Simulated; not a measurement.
# CuSiOF at 3 levels of theory: results, times and hardware

CuSiOF has 4 atoms, and is taken here as neutral and with spin multiplicity 1. A run at the CCSD(T)/def2-TZVP level (144 basis functions) needed 73 s, on 1 thread of an Intel Xeon Platinum 8488C (Sapphire Rapids). Every run below took under five minutes.

Neighbour distances: Cu–Si 2.34 Å, Cu–F 1.67 Å, Cu–O 1.80 Å, Si–O 1.53 Å. Single points, computed with an electronic-structure code. Hardware for each run: 1 thread of an Intel Xeon Platinum 8488C (Sapphire Rapids).

| Method | Basis | Energy (hartree) | Wall time | Notes |
| --- | --- | --- | --- | --- |
| r²SCAN-D4 | def2-SVP (77 functions) | −2104.54558 | 1.4 s | no search from other starts |
| HF | STO-3G (37 functions) | −2077.72249 | 1.3 s |  |

No ratio is drawn from the two times, since the runs differ in settings.

Another geometry was used too. Neighbour distances: Cu–Si 2.36 Å, Cu–F 1.73 Å, Cu–O 1.87 Å, Si–O 1.59 Å. Single point, computed with an electronic-structure code. Settings: def2-TZVP (144 functions). CCSD(T) (12 frozen orbitals) took 73 s on 1 thread of an Intel Xeon Platinum 8488C (Sapphire Rapids). Result: energy −2103.52240 hartree, correlation energy −1.24845 hartree.

The CCSD(T)/def2-TZVP run was launched with `dft run input.yaml --threads 1 --pin off --max-ram 2610MiB --events-out events.jsonl --progress --plain --runs-dir runs`.

Each time is the wall time of a single run on a shared host, where other jobs can slow it. The times of the program are those of a development build of December 2026. Unless noted, its times include a search for a lower state from other starts. The results hold for the settings shown, and need not be converged.
